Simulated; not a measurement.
# SrAl47N48 at 2 levels of theory: results, times and hardware

The system is a supercell of composition SrAl47N48. A run at the HSE06 level (96 atoms, 1×1×1 shifted k mesh) took 16 min, on 7 threads of an Arm Neoverse V2.

Cell: 96 atoms, edges of 9.341, 10.787 and 9.967 Å, angles of 90°, 10.46 Å³ per atom. Single point with forces, populations and analysis of states, computed with an electronic-structure code. Settings: plane waves to 420 eV with PAW; a 1×1×1 shifted k mesh; spin-polarised; symmetry off. HSE06 took 16 min on 7 threads of an Arm Neoverse V2. Result: gap 0.93 eV, largest force 0.292 eV/Å, net moment 1.00 μB.

At one k point in this cell, the results of HSE06 may be off.

Starting cell: 96 atoms, edges of 9.341, 10.787 and 9.967 Å, angles of 90°, 10.46 Å³ per atom. Its atoms' positions may differ from those above. Relaxation of the atoms, run with an electronic-structure code. Further output: populations. Settings: plane waves to 420 eV with PAW; a 1×1×1 shifted k mesh; spin-polarised; symmetry off. PBEsol took 3.8 min on 7 threads of an Arm Neoverse V2. Result: gap 0.25 eV, net moment 1.00 μB.

The HSE06 run was launched with `dft run in.yaml --threads 7 --pin off --max-ram 13300MiB --runs-dir r --events-out ev --progress --plain`.

Each time is the wall time of a single run on a shared host, where other jobs can slow it. The times of the program are those of a development build of December 2026. With spin, its times can include a search for a lower state. Gaps lie between the cell's highest filled and lowest empty level on the k mesh. Results belong to these settings; their convergence is not shown here.
